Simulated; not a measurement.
# The cost of calculations on CHFLiSi

CHFLiSi (SMILES [Li][Si]=CF) has 5 atoms, and is taken here as neutral and with spin multiplicity 2. A run at the r²SCAN-D4/def2-SVP level (60 basis functions) finished in 3.9 s, on 1 thread of an Arm Neoverse V1. Every run below took under ten seconds.

Neighbour distances: Si–C 1.77 Å, Li–Si 2.43 Å, C–F 1.39 Å, C–H 1.09 Å. Single points, computed with an electronic-structure code. Settings: unrestricted. Each one ran with 1 thread of an Arm Neoverse V1.

| Method | Basis | Energy (hartree) | Wall time | Notes |
| --- | --- | --- | --- | --- |
| r²SCAN-D4 | def2-SVP (60 functions) | −435.16309 | 3.9 s | no search from other starts |
| HF | STO-3G (25 functions) | −428.87165 | 1.0 s |  |

No cost ratio is given, since the runs differ in settings. ⟨S²⟩ of the unrestricted determinant reaches 1.50, against 0.75 for a pure spin state.

The r²SCAN-D4/def2-SVP run was launched with `dft run input.yaml --threads 1 --pin off --max-ram 2610MiB --events-out events.jsonl --progress --plain --runs-dir runs`.

Times are wall-clock times, each measured once on a shared host, where other jobs can slow it. The times of the program are those of a development build of December 2026. Unless noted, its times include a search for a lower state from other starts. The results hold for the settings shown, and need not be converged.
